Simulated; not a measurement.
# How long does HSE06 take for In7Ga9As16?

The system is an interface cell of composition In7Ga9As16. A run at the HSE06 level (32 atoms, 4×3×1 k mesh) finished in 67 s, on one NVIDIA GB300 GPU and 8 threads of an Arm Neoverse V2.

Cell: 32 atoms, edges of 4.002, 5.660 and 34.012 Å, angles of 90°. Single point with forces, populations and analysis of states, run with an electronic-structure code. Settings: plane waves to 420 eV with PAW; a 4×3×1 k mesh; no spin polarisation. HSE06 took 67 s on one NVIDIA GB300 GPU and 8 threads of an Arm Neoverse V2. Result: gap 0.50 eV, largest force 0.073 eV/Å.

Another structure of this composition, at the start: 32 atoms, edges of 4.002, 5.660 and 33.869 Å, angles of 90°. Relaxation of the atoms and part of the cell, computed with an electronic-structure code. Further output: populations. Settings: plane waves to 420 eV with PAW; a 6×4×1 k mesh; no spin polarisation. PBEsol took 19 s on one NVIDIA GB300 GPU and 8 threads of an Arm Neoverse V2. Result: gap 0.16 eV.

The HSE06 run was launched with `dft run in.yaml --threads 8 --pin off --max-ram 118750MiB --runs-dir r --events-out ev --progress --plain --backend cuda --devices 0,`.

Each time is the wall time of a single run on a host shared with other jobs, which makes it rough. Other jobs may have used the GPU too. The times of the program are those of a development build of December 2026. Gaps lie between the cell's highest filled and lowest empty level on the k mesh. Results belong to these settings; their convergence is not shown here.
